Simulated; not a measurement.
# InGeH3F2 at 2 levels of theory: results, times and hardware

InGeH3F2 (SMILES [F][In]([F])[GeH3]) has 7 atoms, and is taken here as neutral and with spin multiplicity 3, which need not be its ground state. A run at the PBE0/def2-TZVPD level (217 basis functions) took 89 s, on 1 thread of an Intel Xeon Platinum 8259CL (Cascade Lake).

Neighbour distances: In–Ge 2.58 Å, In–F 1.96 Å, Ge–H 1.53 Å. Single point, run with an electronic-structure code. Settings: def2-TZVPD (217 functions); unrestricted; core potential. PBE0 took 89 s on 1 thread of an Intel Xeon Platinum 8259CL (Cascade Lake). Result: energy −2468.16071 hartree.

Another geometry was used too. Neighbour distances: In–Ge 2.61 Å, In–F 2.00 Å, Ge–H 1.51 Å. Single point, run with an electronic-structure code. Settings: def2-SVP (101 functions); unrestricted; no search from other starts; core potential. r²SCAN-D4 took 7.2 s on 1 thread of an Intel Xeon Platinum 8259CL (Cascade Lake). Result: energy −2468.08229 hartree.

The PBE0/def2-TZVPD run was launched with `dft run input.yaml --threads 1 --pin off --max-ram 2610MiB --events-out events.jsonl --progress --plain --runs-dir runs`.

Times are wall-clock times, each measured once on a host shared with other jobs, which makes it rough. The program was a development build of December 2026, and later builds may differ in speed. Unless noted, its times include a search for a lower state from other starts. The results hold for the settings shown, and need not be converged.
